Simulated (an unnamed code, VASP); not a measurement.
The cost of calculations on CaNH

The system is a periodic cell of composition CaNH. A relaxation of cell and atoms at the r²SCAN+rVV10 level (6 atoms, 8×8×4 k mesh) needed 44 min in VASP, with 1 MPI rank on an AMD EPYC (Zen 5).

Starting cell: 6 atoms, edges of 3.383, 3.368 and 6.482 Å, angles of 90°, 12.31 Å³ per atom. Relaxation of cell and atoms, run with VASP 6.6.1. Settings: plane waves to 660 eV with PAW (Ca_sv, H, N); an 8×8×4 k mesh; no spin polarisation. r²SCAN+rVV10 took 44 min with 1 MPI rank on an AMD EPYC (Zen 5). Result: relaxed volume 12.55 Å³/atom, no gap.

The time of r²SCAN+rVV10 includes a first relaxation with PBE, which took 5.3 min.

Starting cell: 6 atoms, space group Pmmn, edges of 2.897, 3.338 and 7.310 Å, angles of 90°, 11.78 Å³ per atom. Relaxation of cell and atoms, computed with the unnamed code. Settings: plane waves to 420 eV with PAW; an 8×6×4 k mesh; no spin polarisation; PBEsol. Result: relaxed volume 12.31 Å³/atom, no gap.

Each step of the r²SCAN+rVV10 run was launched with:
    mpirun -np 1 vasp_std > vasp.out

Times are wall-clock times, each measured once on a shared host, where other jobs can slow it. Results belong to these settings; their convergence is not shown here.
